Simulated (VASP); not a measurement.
# What PBE and r²SCAN cost for NdAg

The system is a crystal of composition NdAg. A run at the r²SCAN+U level (2 atoms, 9×9×9 k mesh) took 6.1 min in VASP, with 1 MPI rank on an Intel Xeon. Every run below took under ten minutes.

Cell: 2 atoms, space group Pm-3m, edges of 3.711 Å, angles of 90°, 25.55 Å³ per atom. Single points with populations, computed with VASP 6.6.1. Settings: spin-polarised.
- PBE (plane waves to 600 eV with PAW (Ag, Nd); 7×7×7 mesh): 93 s with 1 MPI rank on an AMD EPYC 7R13 (Zen 3); no gap, pressure 3.0 GPa, net moment 3.72 μB
- r²SCAN+U (plane waves to 800 eV with PAW (Ag, Nd); 9×9×9 mesh; U = 1.5 eV on Nd; also fields on a grid): 6.1 min with 1 MPI rank on an Intel Xeon; no gap, pressure 3.8 GPa, net moment 4.26 μB

No ratio is drawn from the two times, since the runs differ in hardware and settings. The time of r²SCAN+U includes a first step with PBE, which took 2.3 min. A busy host probably lengthened the run of PBE.

Each step of the r²SCAN+U run was launched with `mpirun -np 1 vasp_std > vasp.out`.

Times are wall-clock times, each measured once on a host shared with other jobs, which makes it rough. Some runs may not have reached the lowest state. The results hold for the settings shown, and need not be converged.
